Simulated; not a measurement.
# C3H8AlBO: results and run times by method

C3H8AlBO has 14 atoms, and is taken here as neutral and with spin multiplicity 1. A run at the CCSD(T)/def2-SVP level (128 basis functions) took 8.1 s, on 2 threads of an Intel Xeon 6975P-C (Granite Rapids). Every run below took under ten seconds.

Neighbour distances include: Al–O 1.74 Å, Al–C 1.94 Å, C–O 1.32 Å, C–C 1.37 Å. Single points, computed with an electronic-structure code. Hardware for each run: 2 threads of an Intel Xeon 6975P-C (Granite Rapids).

| Method | Basis | Energy (hartree) | Correlation energy (hartree) | Wall time | Notes |
| --- | --- | --- | --- | --- | --- |
| MP2 | def2-TZVPP (309 functions) | −460.75545 | −0.90794 | 6.3 s | 10 frozen orbitals |
| CCSD(T) | def2-SVP (128 functions) | −460.33352 | −0.82024 | 8.1 s | 10 frozen orbitals |

No cost ratio is given, since the runs differ in settings.

Another geometry was used too. Neighbour distances include: Al–O 1.66 Å, Al–C 1.99 Å, C–O 1.33 Å, C–C 1.34 Å. Single point, run with an electronic-structure code. Settings: def2-SVP (128 functions); no search from other starts. r²SCAN-D4 took 1.4 s on 2 threads of an Intel Xeon 6975P-C (Granite Rapids). Result: energy −461.24640 hartree, HOMO–LUMO gap 4.25 eV.

The CCSD(T)/def2-SVP run was launched with `dft run input.yaml --threads 2 --pin off --max-ram 5220MiB --events-out events.jsonl --progress --plain --runs-dir runs`.

Times are wall-clock times, each measured once on a shared host, where other jobs can slow it. The program was a development build of December 2026, and later builds may differ in speed. Unless noted, its times include a search for a lower state from other starts. Results belong to these settings; their convergence is not shown here.
